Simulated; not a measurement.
# What PBE and CCSD(T) cost for CCl2Si

CCl2Si (SMILES ClC#[Si]Cl) has 4 atoms, and is taken here as neutral and with spin multiplicity 1. A run at the CCSD(T)/def2-TZVPP level (157 basis functions) finished in 24 s, on 2 threads of an Arm Neoverse V2. Every run below took under five minutes.

Neighbour distances: Si–Cl 2.06 Å, C–Cl 1.62 Å, Si–C 1.70 Å. Single points, run with an electronic-structure code. Settings: def2-TZVPP (157 functions). Hardware for each run: 2 threads of an Arm Neoverse V2.

| Method | Energy (hartree) | Correlation energy (hartree) | HOMO–LUMO gap (eV) | Wall time | Notes |
| --- | --- | --- | --- | --- | --- |
| PBE-D4 | −1247.40212 | – | – | 1.4 s |  |
| r²SCAN-D4 | −1247.84980 | – | – | 3.3 s |  |
| B3LYP-D4 | −1248.01038 | – | – | 2.2 s |  |
| PBE0-D4 | −1247.48675 | – | 2.72 | 2.3 s |  |
| ωB97M-V | −1247.87872 | – | – | 7.5 s |  |
| CCSD(T) | −1246.44678 | −0.70951 | – | 24 s | 16 frozen orbitals |

On like hardware and at like settings, r²SCAN-D4 took about 2.3 times as long as PBE-D4, ωB97M-V about 5.2 times and CCSD(T) about 17 times.

Neighbour distances at the start: Si–Cl 2.09 Å, C–Cl 1.65 Å, Si–C 1.72 Å. Geometry optimisations, computed with an electronic-structure code. Hardware for each run: 1 thread of an Arm Neoverse V2.

| Method | Basis | Energy (hartree) | Correlation energy (hartree) | Dipole (D) | Wall time |
| --- | --- | --- | --- | --- | --- |
| PBE0-D4 | def2-SVP (68 functions) | −1247.02070 | – | 1.43 | 14 s |
| MP2 | def2-TZVP | −1246.35291 | −0.63329 | – | 62 s |

No cost ratio is given, since the runs differ in settings.

The CCSD(T)/def2-TZVPP run was launched with `dft run in.yaml --threads 2 --pin off --events-out ev --progress --plain --max-ram 4352MiB`.

Each time is the wall time of a single run on a shared host, where other jobs can slow it. The program was a development build of December 2026, and later builds may differ in speed. Unless noted, its times include a search for a lower state from other starts. Results belong to these settings; their convergence is not shown here.
